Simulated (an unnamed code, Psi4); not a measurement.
C2H4B at 12 levels of theory: results, times and hardware

C2H4B (SMILES B[C]=C) has 7 atoms, and is taken here as neutral and with spin multiplicity 2.

Neighbour distances: C–C 1.29 Å, B–C 1.46 Å, C–H 1.08 Å, B–H 1.17 Å. Single points, computed with Psi4 1.11. Settings: unrestricted.

Method   Basis                       Energy (hartree)  Correlation energy (hartree)  Dipole (D)  Wall time  Hardware                                             Notes
B86bPBE  def2-TZVPD (147 functions)  −103.36084        –                             1.62        23 s       1 thread, AMD EPYC 7B13 (Zen 3)
HF       def2-TZVP (117 functions)   −102.69992        –                             1.11        20 s       1 thread, Intel Xeon Platinum 8259CL (Cascade Lake)  also forces
B3LYP    6-31G* (50 functions)       −103.36916        –                             1.56        18 s       1 thread, Intel Xeon Platinum 8375C (Ice Lake)       also forces
B97-2    cc-pVTZ (146 functions)     −103.36040        –                             1.52        19 s       1 thread, Intel Xeon Platinum 8375C (Ice Lake)       density fitting; also forces
PBE0     def2-SVP (62 functions)     −103.14583        –                             1.54        13 s       1 thread, Intel Xeon 6975P-C (Granite Rapids)        also forces
B2PLYP   def2-TZVP (117 functions)   −103.29287        –                             –           32 s       1 thread, Intel Xeon 6975P-C (Granite Rapids)        3 frozen orbitals; density fitting for correlation
MP2      pcseg-0 (35 functions)      −102.58509        −0.20046                      –           1.9 s      1 thread, Intel Xeon Platinum 8375C (Ice Lake)       3 frozen orbitals; fitted SCF
MP3      def2-TZVP (117 functions)   −103.10973        −0.40981                      –           56 s       1 thread, Intel Xeon Platinum 8259CL (Cascade Lake)  3 frozen orbitals
CCSD(T)  pcseg-1 (62 functions)      −103.00217        −0.36793                      –           14 s       1 thread, Intel Xeon 6975P-C (Granite Rapids)        3 frozen orbitals

No ratio to B86bPBE/def2-TZVPD is drawn for the higher levels, since the runs differ in hardware and settings.

Another geometry was used too. Neighbour distances: C–C 1.29 Å, B–C 1.49 Å, C–H 1.09 Å, B–H 1.20 Å. Single points, run with the unnamed code. Settings: def2-TZVPP (149 functions); unrestricted. Hardware for each run: 2 threads of an Arm Neoverse V1.

Method     Energy (hartree)  Correlation energy (hartree)  Notes
PBE-D4     −103.24834        –
r²SCAN-D4  −103.33418        –
B3LYP-D4   −103.41955        –
CCSD(T)    −103.14711        −0.44415                      3 frozen orbitals

No ratio to PBE-D4 is drawn for r²SCAN-D4, B3LYP-D4 or CCSD(T), because of different settings or searches for a lower state.

The CCSD(T)/def2-TZVPP run was launched with:
    dft run in.yaml --threads 2 --pin off --events-out ev --progress --plain --max-ram 4352MiB

Each time is the wall time of a single run on a host shared with other jobs, which makes it rough. Results belong to these settings; their convergence is not shown here.
